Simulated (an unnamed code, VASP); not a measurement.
# How long does r²SCAN take for Li2YCo3?

The system is a crystal of composition Li2YCo3. A relaxation of cell and atoms at the r²SCAN level (6 atoms, 4×4×6 k mesh) took 8.3 min in the unnamed code, on 1 thread of an Intel Xeon 6975P-C (Granite Rapids).

Starting cell: 6 atoms, space group P6/mmm, edges of 5.270, 5.270 and 3.166 Å, angles of 90°, 90° and 60°, 12.69 Å³ per atom. Relaxation of cell and atoms, computed with the unnamed code. Further output: fields on a grid. Settings: plane waves to 500 eV with PAW; a 4×4×6 k mesh; spin-polarised. r²SCAN took 8.3 min on 1 thread of an Intel Xeon 6975P-C (Granite Rapids). Result: relaxed volume 14.11 Å³/atom, no gap, net moment 3.26 μB.

The starting cell is the same as at the start above. Relaxation of cell and atoms, run with VASP 6.6.1. Further output: populations. Settings: plane waves to 600 eV with PAW (Co, Li_sv, Y_sv); a 4×4×6 k mesh; spin-polarised; revPBE. Result: relaxed volume 14.34 Å³/atom, no gap, net moment 3.17 μB.

A busy host probably lengthened the run of revPBE.

The r²SCAN run was launched with `dft run input.yaml --threads 1 --pin off --max-ram 2560MiB --backend cpu --events-out ev --progress --plain --runs-dir out`.

Times are wall-clock times, each measured once on a shared host, where other jobs can slow it. The times of the unnamed code are those of a development build of December 2026. With spin, its times can include a search for a lower state. Results belong to these settings; their convergence is not shown here.
